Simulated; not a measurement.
# B2SiNH7 at 2 levels of theory: results, times and hardware

B2SiNH7 (SMILES BBN[SiH3]) has 11 atoms, and is taken here as neutral and with spin multiplicity 1. A geometry optimisation at the PBE0/def2-SVP level (95 basis functions) finished in 63 s, on 2 threads of an Intel Xeon Platinum 8375C (Ice Lake).

Neighbour distances at the start include: Si–N 1.75 Å, B–N 1.51 Å, B–B 1.60 Å, Si–H 1.42 to 1.54 Å. Geometry optimisations, computed with an electronic-structure code. Settings: def2-SVP (95 functions).

| Method | Energy (hartree) | Dipole (D) | Wall time | Hardware |
| --- | --- | --- | --- | --- |
| HF | −396.67464 | 1.43 | 14 s | 2 threads, Arm Neoverse V1 |
| PBE0 | −397.73080 | 2.83 | 63 s | 2 threads, Intel Xeon Platinum 8375C (Ice Lake) |

No ratio is drawn from the two times, since the runs differ in hardware and settings.

The PBE0 run was launched with `dft run input.yaml --threads 2 --pin off --max-ram 3072MiB --backend cpu --events-out ev --progress --plain --runs-dir out`.

Times are wall-clock times, each measured once on a shared host, where other jobs can slow it. The times of the program are those of a development build of December 2026. Unless noted, its times include a search for a lower state from other starts. The results hold for the settings shown, and need not be converged.
